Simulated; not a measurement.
# SiHSOF2: results and run times by method

SiHSOF2 has 6 atoms, and is taken here with a charge of −1 and with spin multiplicity 1. A run at the HSE06-D3(BJ)/def2-TZVPD level (218 basis functions) finished in 3.0 s, on 4 threads of an Arm Neoverse V2. Every run below took under ten seconds.

Neighbour distances: Si–S 2.10 Å, Si–F 1.57 to 1.58 Å, Si–O 1.62 Å, O–H 0.96 Å. Single point, computed with an electronic-structure code. Settings: def2-TZVPD (218 functions). HSE06-D3(BJ) took 3.0 s on 4 threads of an Arm Neoverse V2. Result: energy −963.09305 hartree.

Another geometry was used too. Neighbour distances: Si–S 2.05 Å, Si–F 1.60 Å, Si–O 1.70 Å, O–H 0.89 Å. The geometry need not be a minimum. Single point, run with an electronic-structure code. Settings: 6-31++G** (104 functions). ωB97X took 2.4 s on 4 threads of an Arm Neoverse V2. Result: energy −963.39854 hartree.

The HSE06-D3(BJ)/def2-TZVPD run was launched with `dft run in.yaml --threads 4 --pin off --events-out ev --progress --plain --max-ram 10444MiB`.

Times are wall-clock times, each measured once on a host shared with other jobs, which makes it rough. The times of the program are those of a development build of December 2026. Unless noted, its times include a search for a lower state from other starts. The results hold for the settings shown, and need not be converged.
